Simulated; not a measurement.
CH5BN: results and run times by method

CH5BN has 8 atoms, and is taken here with a charge of −1 and with spin multiplicity 1. A run at the CCSD(T)/def2-TZVPPD level (196 basis functions) took 34 s, on 2 threads of an Arm Neoverse V2. Every run below took under a minute.

Neighbour distances include: C–N 1.46 Å, B–C 1.45 Å, N–H 1.02 Å, C–H 1.09 Å. Single points, run with an electronic-structure code. Settings: def2-TZVPPD (196 functions). Each run used 2 threads of an Arm Neoverse V2.

Method     Energy (hartree)  Correlation energy (hartree)  HOMO–LUMO gap (eV)  Wall time  Notes
PBE-D4     −120.58034        –                             –                   1.4 s
r²SCAN-D4  −120.66581        –                             –                   2.9 s
B3LYP-D4   −120.76442        –                             –                   2.1 s
PBE0-D4    −120.59204        –                             3.24                1.9 s
ωB97M-V    −120.67803        –                             –                   7.0 s
CCSD(T)    −120.47686        −0.57448                      –                   34 s       3 frozen orbitals

At the same numerical settings on the same kind of machine, r²SCAN-D4 took about 2.0 times as long as PBE-D4, ωB97M-V about 4.8 times and CCSD(T) about 23 times. The highest filled level lies above zero in at least one run, where the extra charge is then held only by the finite basis.

The CCSD(T) run was launched with:
    dft run in.yaml --threads 2 --pin off --events-out ev --progress --plain --max-ram 4352MiB

Times are wall-clock times, each measured once on a host shared with other jobs, which makes it rough. The program was a development build of December 2026, and later builds may differ in speed. Unless noted, its times include a search for a lower state from other starts. The results hold for the settings shown, and need not be converged.
